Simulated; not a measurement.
# C4H5NO2Si at 3 levels of theory: results, times and hardware

C4H5NO2Si (SMILES O=Cc1ncc([SiH3])o1) has 13 atoms, and is taken here as neutral and with spin multiplicity 1. A run at the CCSD(T)/def2-SVP level (141 basis functions) took 19 s, on 2 threads of an Intel Xeon 6975P-C (Granite Rapids). Every run below took under a minute.

Neighbour distances include: Si–C 1.88 Å, C–O 1.21 to 1.37 Å, C–N 1.31 to 1.37 Å, C–C 1.38 to 1.47 Å. Single points, computed with an electronic-structure code. Each one ran with 2 threads of an Intel Xeon 6975P-C (Granite Rapids).
- MP2 (def2-TZVPP, 329 functions; 12 frozen orbitals): 11 s; energy −649.00373 hartree, correlation energy −1.39928 hartree
- CCSD(T) (def2-SVP, 141 functions; 12 frozen orbitals): 19 s; energy −648.30403 hartree, correlation energy −1.21979 hartree

No ratio is drawn from the two times, since the runs differ in settings.

Another geometry was used too. Neighbour distances include: Si–C 1.88 Å, C–O 1.20 to 1.35 Å, C–N 1.31 to 1.34 Å, C–C 1.38 to 1.46 Å. Single point, run with an electronic-structure code. Settings: def2-SVP (141 functions); no search from other starts. r²SCAN-D4 took 1.5 s on 2 threads of an Intel Xeon 6975P-C (Granite Rapids). Result: energy −649.51357 hartree, HOMO–LUMO gap 3.35 eV.

The CCSD(T)/def2-SVP run was launched with `dft run input.yaml --threads 2 --pin off --max-ram 5220MiB --events-out events.jsonl --progress --plain --runs-dir runs`.

Times are wall-clock times, each measured once on a shared host, where other jobs can slow it. The times of the program are those of a development build of December 2026. Unless noted, its times include a search for a lower state from other starts. The results hold for the settings shown, and need not be converged.
